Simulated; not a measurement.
# C2H9GaSi: results and run times by method

C2H9GaSi (SMILES [SiH3]C[CH2][GaH2]) has 13 atoms, and is taken here as neutral and with spin multiplicity 1. A run at the CCSD(T)/def2-TZVPP level (278 basis functions) took 4.9 min, on 4 threads of an Arm Neoverse V1.

Neighbour distances include: Ga–C 2.00 Å, Si–C 1.87 Å, C–C 1.54 Å, Ga–H 1.57 to 1.58 Å. Single points, computed with an electronic-structure code. Each run used 4 threads of an Arm Neoverse V1.

| Method | Basis | Energy (hartree) | Correlation energy (hartree) | HOMO–LUMO gap (eV) | Dipole (D) | Wall time | Notes |
| --- | --- | --- | --- | --- | --- | --- | --- |
| LDA | def2-TZVPP (278 functions) | −2290.99479 | – | 4.25 | – | 1.9 s |  |
| revPBE-D4 | def2-TZVPP (278 functions) | −2295.78563 | – | 4.50 | – | 3.0 s |  |
| B97M-V | def2-TZVPP (278 functions) | −2295.54856 | – | 4.92 | – | 14 s |  |
| r²SCAN-D4 | def2-TZVPP (278 functions) | −2295.89630 | – | 4.96 | 1.76 | 7.5 s | also forces |
| HSE06-D4 | def2-TZVPP (278 functions) | −2295.49961 | – | 5.65 | – | 5.5 s |  |
| LC-ωPBE | def2-TZVPP (278 functions) | −2295.60076 | – | 11.17 | – | 4.0 s |  |
| PBE0-D4 | def2-TZVPP (278 functions) | −2295.51337 | – | 6.42 | – | 4.8 s |  |
| B2PLYP | def2-TZVPP (278 functions) | −2295.41244 | – | – | – | 8.5 s | 16 frozen orbitals |
| MP2 | def2-QZVPP (543 functions) | −2294.22401 | −1.00469 | – | – | 40 s | 16 frozen orbitals |
| RPA@PBE | def2-TZVPP (278 functions) | −2294.35516 | −1.25716 | – | – | 7.5 s | 16 frozen orbitals |
| CCSD(T) | def2-TZVPP (278 functions) | −2293.97045 | −0.80443 | – | – | 4.9 min | 16 frozen orbitals |

With matching settings and hardware, B2PLYP/def2-TZVPP took about 4.6 times as long as LDA/def2-TZVPP, RPA@PBE/def2-TZVPP about 4.0 times and CCSD(T)/def2-TZVPP about 160 times. No ratio to LDA/def2-TZVPP is drawn for r²SCAN-D4/def2-TZVPP or MP2/def2-QZVPP, since the runs differ in settings.

The CCSD(T)/def2-TZVPP run was launched with `dft run in.yaml --threads 4 --pin off --events-out ev --progress --plain --max-ram 10444MiB`.

Times are wall-clock times, each measured once on a shared host, where other jobs can slow it. The program was a development build of December 2026, and later builds may differ in speed. Unless noted, its times include a search for a lower state from other starts. Results belong to these settings; their convergence is not shown here.
